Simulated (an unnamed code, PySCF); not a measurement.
# C2H9FSSi2: results and run times by method

C2H9FSSi2 (SMILES CCS[SiH](F)[SiH3]) has 15 atoms, and is taken here as neutral and with spin multiplicity 1.

Neighbour distances include: Si–S 2.15 Å, Si–Si 2.30 Å, Si–F 1.62 Å, C–S 1.83 Å. Single points, computed with the unnamed code. Hardware for each run: 4 threads of an Arm Neoverse V1.
- r²SCAN-D4 (def2-SVP, 141 functions; no search from other starts): 2.1 s; energy −1158.10417 hartree
- HF (STO-3G, 51 functions): 0.20 s; energy −1142.53431 hartree

No cost ratio is given, since the runs differ in settings.

Another geometry was used too. Neighbour distances include: Si–S 2.15 Å, Si–Si 2.31 Å, Si–F 1.61 Å, C–S 1.83 Å. NMR calculation with field gradients and fields on a grid, computed with PySCF 2.14.0 (with in-house routines). Settings: pcSseg-1 (168 functions); density fitting; PBE0. Result: mean C shielding 160.4 ppm, mean H shielding 28.85 ppm, HOMO–LUMO gap 6.05 eV.

The r²SCAN-D4/def2-SVP run was launched with `dft run input.yaml --threads 4 --pin off --max-ram 7830MiB --events-out events.jsonl --progress --plain --runs-dir runs`.

Times are wall-clock times, each measured once on a shared host, where other jobs can slow it. The times of the unnamed code are those of a development build of December 2026. Unless noted, its times include a search for a lower state from other starts. The results hold for the settings shown, and need not be converged.
